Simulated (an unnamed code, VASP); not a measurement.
# AuSbBr4 at 2 levels of theory: results, times and hardware

The system is a crystal of composition AuSbBr4. A relaxation of cell and atoms at the r²SCAN+rVV10 level (6 atoms, 4×4×6 k mesh) finished in 74 min in VASP, with 1 MPI rank on an AMD EPYC (Zen 5).

Starting cell: 6 atoms, space group Cmmm, edges of 6.840, 6.840 and 4.014 Å, angles of 90°, 90° and 84.4°, 31.14 Å³ per atom. Relaxation of cell and atoms, computed with VASP 6.6.1. Settings: plane waves to 550 eV with PAW (Au, Br, Sb); a 4×4×6 k mesh; no spin polarisation. r²SCAN+rVV10 took 74 min with 1 MPI rank on an AMD EPYC (Zen 5). Result: relaxed volume 31.54 Å³/atom, gap 0.66 eV.

The time of r²SCAN+rVV10 includes a first relaxation with PBE, which took 31 min.

Starting cell: 6 atoms, space group P1, edges of 6.740, 6.876 and 4.013 Å, angles of 90.9°, 90.6° and 85.4°, 30.89 Å³ per atom. Relaxation of cell and atoms, run with the unnamed code. Settings: plane waves to 420 eV with PAW; a 4×4×4 k mesh; no spin polarisation; PBEsol. Result: relaxed volume 33.83 Å³/atom, gap 1.55 eV.

Each step of the r²SCAN+rVV10 run was launched with `mpirun -np 1 vasp_std > vasp.out`.

Times are wall-clock times, each measured once on a host shared with other jobs, which makes it rough. The unnamed code was a development build of December 2026. Gaps are read on the k mesh, which can miss the band edges. Results belong to these settings; their convergence is not shown here.
